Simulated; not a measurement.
# What PBEsol and r²SCAN cost for Hf2Pt

The system is a crystal of composition Hf2Pt. A relaxation of cell and atoms at the r²SCAN level (3 atoms, 6×6×6 k mesh) finished in 58 s, on 1 thread of an Arm Neoverse V1.

Starting cell: 3 atoms, space group Fm-3m, edges of 5.115 Å, angles of 60°, 31.53 Å³ per atom. Relaxation of cell and atoms, run with an electronic-structure code. Settings: plane waves to 500 eV with PAW; a 6×6×6 k mesh; no spin polarisation. r²SCAN took 58 s on 1 thread of an Arm Neoverse V1. Result: relaxed volume 22.26 Å³/atom, no gap.

Starting cell: 3 atoms, space group Fm-3m, edges of 5.095 Å, angles of 60°, 31.17 Å³ per atom. Relaxation of cell and atoms, computed with an electronic-structure code. Settings: plane waves to 420 eV with PAW; a 6×6×6 k mesh; no spin polarisation. PBEsol took 20 s on 1 thread of an Intel Xeon Platinum 8259CL (Cascade Lake). Result: relaxed volume 21.76 Å³/atom, no gap.

The r²SCAN run was launched with `dft run input.yaml --threads 1 --pin off --max-ram 2560MiB --backend cpu --events-out ev --progress --plain --runs-dir out`.

Times are wall-clock times, each measured once on a shared host, where other jobs can slow it. The program was a development build of December 2026, and later builds may differ in speed. Results belong to these settings; their convergence is not shown here.
